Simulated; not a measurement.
How long does CCSD(T) take for C2H7AlSi?

C2H7AlSi (SMILES [AlH2][CH]1C[SiH2]1) has 11 atoms, and is taken here as neutral and with spin multiplicity 1. A run at the CCSD(T)/def2-TZVPP level (244 basis functions) needed 8.0 min, on 2 threads of an Arm Neoverse V1. Every run below took under ten minutes.

Neighbour distances include: Si–C 1.84 to 1.89 Å, Al–C 1.91 Å, C–C 1.53 Å, Si–H 1.48 Å. Single points, run with an electronic-structure code. Each run used 2 threads of an Arm Neoverse V1.

Method      Basis                       Energy (hartree)  Correlation energy (hartree)  HOMO–LUMO gap (eV)  Dipole (D)  Wall time  Notes
LDA         def2-TZVPP (244 functions)  −609.35012        –                             3.93                –           2.1 s
revPBE-D4   def2-TZVPP (244 functions)  −612.22475        –                             4.06                –           3.6 s
B97M-V      def2-TZVPP (244 functions)  −612.21771        –                             4.37                –           17 s
r²SCAN-D4   def2-TZVPP (244 functions)  −612.23510        –                             4.51                1.38        9.0 s      also forces
HSE06-D4    def2-TZVPP (244 functions)  −611.98813        –                             5.02                –           6.0 s
PBE0-D4     def2-TZVPP (244 functions)  −612.00663        –                             5.77                –           5.5 s
r²SCAN0-D4  def2-TZVPP (244 functions)  −612.22050        –                             6.09                –           9.0 s
B2PLYP      def2-TZVPP (244 functions)  −612.01858        –                             –                   –           9.0 s      12 frozen orbitals
MP2         def2-QZVPP (464 functions)  −611.25573        −0.58587                      –                   –           32 s       12 frozen orbitals
RPA@PBE     def2-TZVPP (244 functions)  −611.58726        −0.98593                      –                   –           8.5 s      12 frozen orbitals
CCSD(T)     def2-TZVPP (244 functions)  −611.27299        −0.62299                      –                   –           8.0 min    12 frozen orbitals

At the same numerical settings on the same kind of machine, B2PLYP/def2-TZVPP took about 4.4 times as long as LDA/def2-TZVPP, RPA@PBE/def2-TZVPP about 4.1 times and CCSD(T)/def2-TZVPP about 230 times. No ratio to LDA/def2-TZVPP is drawn for r²SCAN-D4/def2-TZVPP or MP2/def2-QZVPP, since the runs differ in settings.

The CCSD(T)/def2-TZVPP run was launched with:
    dft run in.yaml --threads 2 --pin off --events-out ev --progress --plain --max-ram 4352MiB

Times are wall-clock times, each measured once on a host shared with other jobs, which makes it rough. The times of the program are those of a development build of December 2026. Unless noted, its times include a search for a lower state from other starts. Results belong to these settings; their convergence is not shown here.
